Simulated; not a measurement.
# The cost of calculations on BNH6O3

BNH6O3 (SMILES [O-][NH2+]O[BH2-][OH2+]) has 11 atoms, and is taken here as neutral and with spin multiplicity 1. A run at the r²SCAN-D4/def2-SVP level (100 basis functions) needed 1.5 s, on 2 threads of an Arm Neoverse V2.

Neighbour distances include: N–O 1.34 to 1.37 Å, B–O 1.52 to 1.56 Å, O–H 0.96 to 1.16 Å, N–H 1.04 to 1.05 Å. Single points, computed with an electronic-structure code. Each one ran with 2 threads of an Arm Neoverse V2.

| Method | Basis | Energy (hartree) | HOMO–LUMO gap (eV) | Wall time | Notes |
| --- | --- | --- | --- | --- | --- |
| r²SCAN-D4 | def2-SVP (100 functions) | −308.41378 | 7.14 | 1.5 s | no search from other starts |
| HF | STO-3G (31 functions) | −303.05905 | – | 0.12 s |  |

No cost ratio is given, since the runs differ in settings.

The r²SCAN-D4/def2-SVP run was launched with `dft run input.yaml --threads 2 --pin off --max-ram 5220MiB --events-out events.jsonl --progress --plain --runs-dir runs`.

Each time is the wall time of a single run on a shared host, where other jobs can slow it. The program was a development build of December 2026, and later builds may differ in speed. Unless noted, its times include a search for a lower state from other starts. The results hold for the settings shown, and need not be converged.
